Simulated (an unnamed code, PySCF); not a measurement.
The cost of calculations on C3H9OP

C3H9OP (SMILES CP(C)(C)=O) has 14 atoms, and is taken here as neutral and with spin multiplicity 1. A run at the CCSD(T)/def2-TZVPP level (292 basis functions) needed 5.7 min in the unnamed code, on 4 threads of an Arm Neoverse V1.

Neighbour distances: P–O 1.48 Å, C–P 1.81 Å, C–H 1.09 Å. Single points, computed with the unnamed code. Hardware for each run: 4 threads of an Arm Neoverse V1.

Method        Basis                       Energy (hartree)  Correlation energy (hartree)  HOMO–LUMO gap (eV)  Dipole (D)  Wall time  Notes
LDA           def2-TZVPP (292 functions)  −533.51739        –                             5.97                –           1.6 s
BLYP-D4       def2-TZVPP (292 functions)  −536.39273        –                             5.83                –           2.5 s
B97M-V        def2-TZVPP (292 functions)  −536.36067        –                             6.45                –           11 s
r²SCAN-D4     def2-TZVPP (292 functions)  −536.33140        –                             7.00                4.22        6.0 s      also forces
CAM-B3LYP-D4  def2-TZVPP (292 functions)  −536.38492        –                             10.37               –           5.0 s
HSE06-D4      def2-TZVPP (292 functions)  −536.09503        –                             7.43                –           4.8 s
PBE0-D4       def2-TZVPP (292 functions)  −536.11387        –                             8.20                –           4.4 s
B2PLYP        def2-TZVPP (292 functions)  −536.17381        –                             –                   –           8.0 s      9 frozen orbitals
MP2           def2-QZVPP (568 functions)  −535.61232        −0.99665                      –                   –           46 s       9 frozen orbitals
RPA@PBE       def2-TZVPP (292 functions)  −536.07537        −1.54066                      –                   –           7.5 s      9 frozen orbitals
CCSD(T)       def2-TZVPP (292 functions)  −535.61072        −1.01564                      –                   –           5.7 min    9 frozen orbitals

On like hardware and at like settings, B2PLYP/def2-TZVPP took about 5.0 times as long as LDA/def2-TZVPP, RPA@PBE/def2-TZVPP about 4.7 times and CCSD(T)/def2-TZVPP about 210 times. No ratio to LDA/def2-TZVPP is drawn for r²SCAN-D4/def2-TZVPP or MP2/def2-QZVPP, since the runs differ in settings.

Another geometry was used too. Neighbour distances: P–O 1.50 Å, C–P 1.82 Å, C–H 1.10 Å. NMR calculations, computed with PySCF 2.14.0 (with in-house routines). Settings: pcSseg-1 (137 functions); density fitting. Each one ran with 1 thread of an AMD EPYC 7B13 (Zen 3).

Method  Mean C shielding (ppm)  Mean H shielding (ppm)  HOMO–LUMO gap (eV)
PBE     159.7                   30.02                   5.95
B3LYP   159.3                   30.24                   7.64

The CCSD(T)/def2-TZVPP run was launched with:
    dft run in.yaml --threads 4 --pin off --events-out ev --progress --plain --max-ram 10444MiB

Each time is the wall time of a single run on a shared host, where other jobs can slow it. The unnamed code was a development build of December 2026, and later builds may differ in speed. Unless noted, its times include a search for a lower state from other starts. Results belong to these settings; their convergence is not shown here.
